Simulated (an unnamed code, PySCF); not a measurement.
The cost of calculations on C3H10NPSi

C3H10NPSi (SMILES C=CN(C)[SiH2]P) has 16 atoms, and is taken here as neutral and with spin multiplicity 1.

Neighbour distances include: Si–P 2.24 Å, Si–N 1.73 Å, C–N 1.38 to 1.44 Å, C–C 1.33 Å. Single points, run with the unnamed code. Each run used 4 threads of an Arm Neoverse V2.

Method     Basis                     Energy (hartree)  Wall time  Notes
r²SCAN-D4  def2-SVP (142 functions)  −805.43753        1.6 s      no search from other starts
HF         STO-3G (48 functions)     −794.27647        0.16 s

No ratio is drawn from the two times, since the runs differ in settings.

Another geometry was used too. Neighbour distances include: Si–P 2.23 Å, Si–N 1.73 Å, C–N 1.38 to 1.44 Å, C–C 1.33 Å. NMR calculation with field gradients, run with PySCF 2.14.0 (with in-house routines). Settings: pcSseg-1 (166 functions); density fitting; PBE0. Result: mean C shielding 98.3 ppm, mean H shielding 28.20 ppm, HOMO–LUMO gap 6.23 eV.

The r²SCAN-D4/def2-SVP run was launched with:
    dft run input.yaml --threads 4 --pin off --max-ram 7830MiB --events-out events.jsonl --progress --plain --runs-dir runs

Each time is the wall time of a single run on a shared host, where other jobs can slow it. The times of the unnamed code are those of a development build of December 2026. Unless noted, its times include a search for a lower state from other starts. Results belong to these settings; their convergence is not shown here.
